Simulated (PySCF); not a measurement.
# Timings for CBr3F: ωB97X and HSE06

CBr3F has 5 atoms, and is taken here with a charge of +1 and with spin multiplicity 2. A run at the HSE06/ma-def2-SVP level (144 basis functions) finished in 2.0 min in PySCF, on 1 thread of an Arm Neoverse N1.

Neighbour distances: C–Br 1.94 Å, C–F 1.32 Å. Single points, run with PySCF 2.14.0 (with in-house routines). Settings: unrestricted; density fitting. Each run used 1 thread of an Arm Neoverse N1.

| Method | Basis | Energy (hartree) | Wall time |
| --- | --- | --- | --- |
| HSE06 | ma-def2-SVP (144 functions) | −7857.90346 | 2.0 min |
| ωB97X-D3(BJ) | ma-def2-TZVP (226 functions) | −7859.81728 | 3.0 min |

No cost ratio is given, since the runs differ in settings.

Each time is the wall time of a single run on a host shared with other jobs, which makes it rough. Results belong to these settings; their convergence is not shown here.
